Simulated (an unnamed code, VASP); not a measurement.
# The cost of calculations on CaAg2Te2

The system is a crystal of composition CaAg2Te2. A relaxation of cell and atoms at the r²SCAN+rVV10 level (10 atoms, 6×6×2 k mesh) took 1.9 min in the unnamed code, on 4 threads of an Arm Neoverse V1.

Starting cell: 10 atoms, space group P6_3/mmc, edges of 4.616, 4.616 and 15.282 Å, angles of 90°, 90° and 120°, 28.20 Å³ per atom. Relaxation of cell and atoms, computed with the unnamed code. Further output: fields on a grid. Settings: plane waves to 500 eV with PAW; a 6×6×2 k mesh; no spin polarisation. r²SCAN+rVV10 took 1.9 min on 4 threads of an Arm Neoverse V1. Result: relaxed volume 28.85 Å³/atom, gap 0.86 eV.

The cell is the same as at the start above. Single point with forces and stress, run with VASP 6.6.1. Settings: plane waves to 500 eV with PAW (Ag, Ca_sv, Te); a 6×6×2 k mesh; no spin polarisation; PBEsol. Result: gap 0.37 eV, pressure 0.0 GPa, largest force 0.018 eV/Å.

The r²SCAN+rVV10 run was launched with `dft run input.yaml --threads 4 --pin off --max-ram 4608MiB --backend cpu --events-out ev --progress --plain --runs-dir out`.

Each time is the wall time of a single run on a host shared with other jobs, which makes it rough. The unnamed code was a development build of December 2026, and later builds may differ in speed. Gaps are read on the k mesh, which can miss the band edges. Results belong to these settings; their convergence is not shown here.
